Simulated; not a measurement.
# What PBE and RPA@PBE cost for Al10Sb9Cl3

Al10Sb9Cl3 has 22 atoms, and is taken here as neutral and with spin multiplicity 1. A run at the RPA@PBE/def2-SVP level (468 basis functions) took 12 s, on one NVIDIA H100 GPU and 2 threads of an AMD EPYC 7R13 (Zen 3), building on an earlier run. Every run below took under a minute.

Neighbour distances: Sb–Sb 2.90 to 2.92 Å, Al–Sb 2.63 to 3.08 Å, Al–Cl 2.14 to 2.15 Å, Al–Al 2.51 to 3.02 Å. Single points, computed with an electronic-structure code. Settings: no search from other starts. Each run used one NVIDIA H100 GPU and 2 threads of an AMD EPYC 7R13 (Zen 3).

| Method | Basis | Energy (hartree) | Correlation energy (hartree) | HOMO–LUMO gap (eV) | Dipole (D) | Wall time | Notes |
| --- | --- | --- | --- | --- | --- | --- | --- |
| PBE-D4 | def2-SVP (468 functions) | −5965.09395 | – | 0.84 | 4.96 | 8.0 s | density fitting; core potential; started from an earlier run; also forces |
| r²SCAN-D4 | def2-SVP (468 functions) | −5967.46573 | – | 0.92 | – | 9.0 s | density fitting; core potential; started from an earlier run |
| HF | STO-3G (360 functions) | −60017.22747 | – | 5.83 | – | 7.5 s |  |
| B3LYP-D4 | def2-SVP (468 functions) | −5967.89595 | – | 1.70 | 5.37 | 11 s | density fitting; core potential; started from an earlier run; also forces |
| HSE06 | def2-SVP (468 functions) | −5965.31661 | – | – | 5.49 | 15 s | density fitting; core potential; also forces |
| PBE0-D4 | def2-SVP (468 functions) | −5965.51745 | – | 1.91 | – | 7.5 s | density fitting; core potential; started from an earlier run |
| MP2 | def2-SVP (468 functions) | −5952.66838 | −2.16255 | – | – | 12 s | 101 frozen orbitals; core potential; started from an earlier run |
| RPA@PBE | def2-SVP (468 functions) | −5953.60840 | −3.34521 | – | – | 12 s | 101 frozen orbitals; core potential; started from an earlier run |

No ratio to PBE-D4/def2-SVP is drawn for the higher levels, because of different settings or a start from an earlier run.

The RPA@PBE/def2-SVP run was launched with `dft run in.yaml --threads 2 --pin off --events-out ev --progress --plain --max-ram 32768MiB --backend cuda --devices 0, --max-vram 18GiB`.

Each time is the wall time of a single run on a shared host, where other jobs can slow it. Other jobs may have used the GPU too. The program was a development build of December 2026, and later builds may differ in speed. The results hold for the settings shown, and need not be converged.
